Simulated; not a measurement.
# CHBFOZn at 3 levels of theory: results, times and hardware

CHBFOZn has 6 atoms, and is taken here as neutral and with spin multiplicity 2. A run at the CCSD(T)/def2-SVP level (92 basis functions) finished in 23 s, on 2 threads of an Intel Xeon 6975P-C (Granite Rapids). Every run below took under a minute.

Neighbour distances include: Zn–O 1.91 Å, Zn–C 1.92 Å, Zn–B 2.26 Å, B–F 1.34 Å. Single points, computed with an electronic-structure code. Settings: unrestricted. Each one ran with 2 threads of an Intel Xeon 6975P-C (Granite Rapids).

| Method | Basis | Energy (hartree) | Correlation energy (hartree) | Wall time | Notes |
| --- | --- | --- | --- | --- | --- |
| MP2 | def2-TZVPP (202 functions) | −2016.88718 | −1.52685 | 22 s | 9 frozen orbitals |
| CCSD(T) | def2-SVP (92 functions) | −2015.76446 | −0.93779 | 23 s | 9 frozen orbitals |

No cost ratio is given, since the runs differ in settings. ⟨S²⟩ of the unrestricted determinant reaches 1.12, against 0.75 for a pure spin state.

Another geometry was used too. Neighbour distances include: Zn–O 2.04 Å, Zn–C 1.97 Å, Zn–B 2.46 Å, B–F 1.33 Å. Single point, run with an electronic-structure code. Settings: def2-SVP (92 functions); unrestricted; no search from other starts. r²SCAN-D4 took 2.2 s on 2 threads of an Intel Xeon 6975P-C (Granite Rapids). Result: energy −2017.44047 hartree.

The CCSD(T)/def2-SVP run was launched with `dft run input.yaml --threads 2 --pin off --max-ram 4350MiB --events-out events.jsonl --progress --plain --runs-dir runs`.

Each time is the wall time of a single run on a shared host, where other jobs can slow it. The times of the program are those of a development build of December 2026. Unless noted, its times include a search for a lower state from other starts. The results hold for the settings shown, and need not be converged.
